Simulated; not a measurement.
How long does RPA@PBE take for Cd2Te?

Cd2Te has 3 atoms, and is taken here as neutral and with spin multiplicity 5, which need not be its ground state. A run at the RPA@PBE/def2-TZVP level (130 basis functions) finished in 6.0 s, on 4 threads of an Arm Neoverse V1, building on an earlier run.

Neighbour distances: Cd–Te 2.90 Å, Cd–Cd 3.28 Å. Single points, computed with an electronic-structure code. Settings: def2-TZVP (130 functions); unrestricted; no search from other starts; core potential; started from an earlier run. Each one ran with 4 threads of an Arm Neoverse V1.

Method     Energy (hartree)  Correlation energy (hartree)  Wall time  Notes
PBE-D4     −603.49457        –                             2.6 s
B97M-V     −603.45822        –                             11 s
r²SCAN-D4  −603.71259        –                             7.0 s
LC-ωPBE    −603.54513        –                             7.5 s
PBE0-D4    −603.49281        –                             5.0 s
ωB97M-V    −603.32511        –                             35 s
B2PLYP     −603.01627        –                             8.0 s      4 frozen orbitals
MP2        −602.11158        −1.39362                      3.3 s      4 frozen orbitals
RPA@PBE    −602.47046        −1.81495                      6.0 s      4 frozen orbitals

No ratio to PBE-D4 is drawn for the higher levels, because of a start from an earlier run.

The RPA@PBE run was launched with:
    dft run in.yaml --threads 4 --pin off --events-out ev --progress --plain --max-ram 3916MiB

Times are wall-clock times, each measured once on a shared host, where other jobs can slow it. The times of the program are those of a development build of December 2026. The results hold for the settings shown, and need not be converged.
